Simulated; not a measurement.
# What r²SCAN and CCSD(T) cost for C3HZn

C3HZn has 5 atoms, and is taken here as neutral and with spin multiplicity 2. A run at the CCSD(T)/def2-SVP level (78 basis functions) took 20 s, on 1 thread of an Arm Neoverse V2.

Neighbour distances: Zn–C 2.10 Å, C–C 1.36 to 1.53 Å, C–H 1.09 Å. Single points, computed with an electronic-structure code. Settings: unrestricted. Hardware for each run: 1 thread of an Arm Neoverse V2.

| Method | Basis | Energy (hartree) | Correlation energy (hartree) | Dipole (D) | Wall time | Notes |
| --- | --- | --- | --- | --- | --- | --- |
| PBE0 | def2-TZVPD (171 functions) | −1893.75876 | – | 0.31 | 12 s | also forces |
| MP2 | def2-TZVPP (171 functions) | −1893.09386 | −1.23736 | – | 6.3 s | 8 frozen orbitals |
| CCSD(T) | def2-SVP (78 functions) | −1892.20394 | −0.72696 | – | 20 s | 8 frozen orbitals |

No ratio to PBE0/def2-TZVPD is drawn for MP2/def2-TZVPP or CCSD(T)/def2-SVP, since the runs differ in settings.

Another geometry was used too. Neighbour distances: Zn–C 2.11 to 2.12 Å, C–C 1.36 to 1.56 Å, C–H 1.06 Å. Single point, computed with an electronic-structure code. Settings: def2-SVP (78 functions); unrestricted; no search from other starts. r²SCAN-D4 took 4.2 s on 1 thread of an Arm Neoverse V2. Result: energy −1893.67517 hartree.

The CCSD(T)/def2-SVP run was launched with `dft run input.yaml --threads 1 --pin off --max-ram 2610MiB --events-out events.jsonl --progress --plain --runs-dir runs`.

Times are wall-clock times, each measured once on a shared host, where other jobs can slow it. The times of the program are those of a development build of December 2026. Unless noted, its times include a search for a lower state from other starts. Results belong to these settings; their convergence is not shown here.
